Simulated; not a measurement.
The cost of calculations on Cs3I2

Cs3I2 has 5 atoms, and is taken here as neutral and with spin multiplicity 2. A run at the CCSD(T)/def2-SVP level (124 basis functions) took 3.1 min, on 4 threads of an Arm Neoverse V2, building on an earlier run. Every run below took under five minutes.

Neighbour distances: Cs–Cs 4.96 to 4.97 Å, Cs–I 3.73 to 3.74 Å. Single points, computed with an electronic-structure code. Settings: unrestricted; no search from other starts; core potential; started from an earlier run. Each run used 4 threads of an Arm Neoverse V2.

Method      Basis                      Energy (hartree)  Correlation energy (hartree)  Dipole (D)  Wall time  Notes
PBE-D4      def2-TZVP (187 functions)  −656.10754        –                             0.03        9.0 s      also forces
r²SCAN-D4   def2-TZVP (187 functions)  −656.37742        –                             –           23 s
PBE0-D4     def2-TZVP (187 functions)  −656.14170        –                             –           15 s
r²SCANh-D4  def2-TZVP (187 functions)  −656.33756        –                             –           24 s
ωB97X-V     def2-TZVP (187 functions)  −656.04936        –                             –           1.9 min
PBE-QIDH    def2-TZVP (187 functions)  −655.65196        –                             –           20 s       8 frozen orbitals
MP2         def2-TZVP (187 functions)  −654.46446        −1.32842                      –           8.5 s      8 frozen orbitals
CCSD(T)     def2-SVP (124 functions)   −653.52517        −0.40409                      –           3.1 min    8 frozen orbitals

No ratio to PBE-D4/def2-TZVP is drawn for the higher levels, since the runs differ in settings.

The CCSD(T)/def2-SVP run was launched with:
    dft run in.yaml --threads 4 --pin off --events-out ev --progress --plain --max-ram 4787MiB

Each time is the wall time of a single run on a shared host, where other jobs can slow it. The program was a development build of December 2026, and later builds may differ in speed. The results hold for the settings shown, and need not be converged.
